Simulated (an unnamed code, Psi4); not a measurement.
# The cost of calculations on Li2F2

Li2F2 has 4 atoms, and is taken here as neutral and with spin multiplicity 1. A run at the CCSD(T)/def2-TZVPP level (100 basis functions) took 1.6 s in the unnamed code, on 4 threads of an Arm Neoverse V2, building on an earlier run.

Neighbour distances: Li–F 1.72 Å, Li–Li 2.24 Å. Single points, run with the unnamed code. Settings: no search from other starts. Each run used 4 threads of an Arm Neoverse V2.

| Method | Basis | Energy (hartree) | Correlation energy (hartree) | HOMO–LUMO gap (eV) | Wall time | Notes |
| --- | --- | --- | --- | --- | --- | --- |
| LDA | def2-TZVP (90 functions) | −213.48448 | – | 6.24 | 0.25 s | started from an earlier run |
| PBE-D4 | def2-TZVP (90 functions) | −214.79086 | – | 5.86 | 0.30 s | started from an earlier run |
| B97M-V | def2-TZVP (90 functions) | −214.99939 | – | 6.57 | 1.3 s | started from an earlier run |
| r²SCAN-D4 | def2-TZVP (90 functions) | −214.93427 | – | 6.94 | 0.85 s | started from an earlier run; also forces |
| HF | 6-31G (36 functions) | −213.96075 | – | 14.70 | 0.10 s |  |
| HSE06-D4 | def2-TZVP (90 functions) | −214.78576 | – | 7.72 | 0.40 s | started from an earlier run |
| r²SCAN0-D4 | def2-TZVP (90 functions) | −214.90579 | – | 9.16 | 0.76 s | started from an earlier run |
| ωB97M-V | def2-TZVP (90 functions) | −214.96508 | – | 11.54 | 1.2 s | started from an earlier run |
| B2PLYP | def2-TZVP (90 functions) | −214.91767 | – | – | 0.55 s | 2 frozen orbitals; started from an earlier run |
| MP2 | def2-TZVP (90 functions) | −214.67628 | −0.60681 | – | 0.20 s | 2 frozen orbitals; started from an earlier run |
| RPA@PBE | def2-TZVP (90 functions) | −214.96627 | −0.92612 | – | 0.55 s | 2 frozen orbitals; started from an earlier run |
| CCSD(T) | def2-TZVPP (100 functions) | −214.70112 | −0.62980 | – | 1.6 s | 2 frozen orbitals; started from an earlier run |

No ratio to PBE-D4/def2-TZVP is drawn for the higher levels, because of different settings or a start from an earlier run.

Another geometry was used too. Neighbour distances: Li–F 1.70 Å, Li–Li 2.29 Å. Single points, run with Psi4 1.11.

| Method | Basis | Energy (hartree) | Correlation energy (hartree) | HOMO–LUMO gap (eV) | Notes |
| --- | --- | --- | --- | --- | --- |
| PBE | def2-TZVP (90 functions) | −214.78764 | – | 5.65 | also forces |
| r²SCAN | STO-3G (20 functions) | −211.75982 | – | 3.82 | also forces |
| B3LYP | 6-31G* (60 functions) | −214.94546 | – | 7.30 | Cartesian functions |
| MP4 | 6-31G** (60 functions) | −214.53673 | −0.39345 | – | 4 frozen orbitals; sfX2C; Cartesian functions |
| CCSD(T) | def2-TZVP (90 functions) | −214.69426 | −0.62581 | – | 2 frozen orbitals |

No ratio to PBE/def2-TZVP is drawn for the higher levels, since the runs differ in hardware or settings.

The CCSD(T)/def2-TZVPP run was launched with `dft run in.yaml --threads 4 --pin off --events-out ev --progress --plain --max-ram 3916MiB`.

Times are wall-clock times, each measured once on a shared host, where other jobs can slow it. The times of the unnamed code are those of a development build of December 2026. The results hold for the settings shown, and need not be converged.
